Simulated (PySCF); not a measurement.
# Timings for C6H13BO2: PBE0 and B3LYP

C6H13BO2 (SMILES OB(O)C1CCCCC1) has 22 atoms, and is taken here as neutral and with spin multiplicity 1. An NMR calculation at the B3LYP/pcSseg-1 level (218 basis functions) needed 68 s in PySCF, on 1 thread of an Arm Neoverse N1. Every run below took under five minutes.

Neighbour distances include: B–O 1.37 Å, C–C 1.53 to 1.54 Å, B–C 1.58 Å, O–H 0.96 Å. NMR calculations, run with PySCF 2.14.0 (with in-house routines). Settings: pcSseg-1 (218 functions); density fitting. Each run used 1 thread of an Arm Neoverse N1.

| Method | Mean C shielding (ppm) | Mean H shielding (ppm) | HOMO–LUMO gap (eV) | Wall time | Notes |
| --- | --- | --- | --- | --- | --- |
| B3LYP | 148.3 | 29.88 | 7.78 | 68 s |  |
| PBE0 | 155.6 | 29.58 | 9.16 | 76 s | continuum solvent, dimethylsulfoxide; also field gradients |

No cost ratio is given, since the runs differ in settings.

Each time is the wall time of a single run on a shared host, where other jobs can slow it. The results hold for the settings shown, and need not be converged.
